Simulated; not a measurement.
How long does r²SCAN take for SiNH3F?

SiNH3F has 6 atoms, and is taken here with a charge of +1 and with spin multiplicity 1. A run at the r²SCAN-D4/def2-SVP level (61 basis functions) needed 0.82 s, on 1 thread of an Intel Xeon 6975P-C (Granite Rapids). Every run below took under ten seconds.

Neighbour distances: Si–F 1.55 Å, Si–N 1.58 Å, N–H 1.02 Å. No bond of normal length joins SiNHF, H and H, which come within 0.85 Å. Single points, run with an electronic-structure code. Each one ran with 1 thread of an Intel Xeon 6975P-C (Granite Rapids).

Method     Basis                    Energy (hartree)  HOMO–LUMO gap (eV)  Wall time  Notes
r²SCAN-D4  def2-SVP (61 functions)  −445.18456        2.87                0.82 s     no search from other starts
HF         STO-3G (22 functions)    −438.71991        –                   0.08 s

No ratio is drawn from the two times, since the runs differ in settings.

The r²SCAN-D4/def2-SVP run was launched with:
    dft run input.yaml --threads 1 --pin off --max-ram 2610MiB --events-out events.jsonl --progress --plain --runs-dir runs

Each time is the wall time of a single run on a shared host, where other jobs can slow it. The times of the program are those of a development build of December 2026. Unless noted, its times include a search for a lower state from other starts. The results hold for the settings shown, and need not be converged.
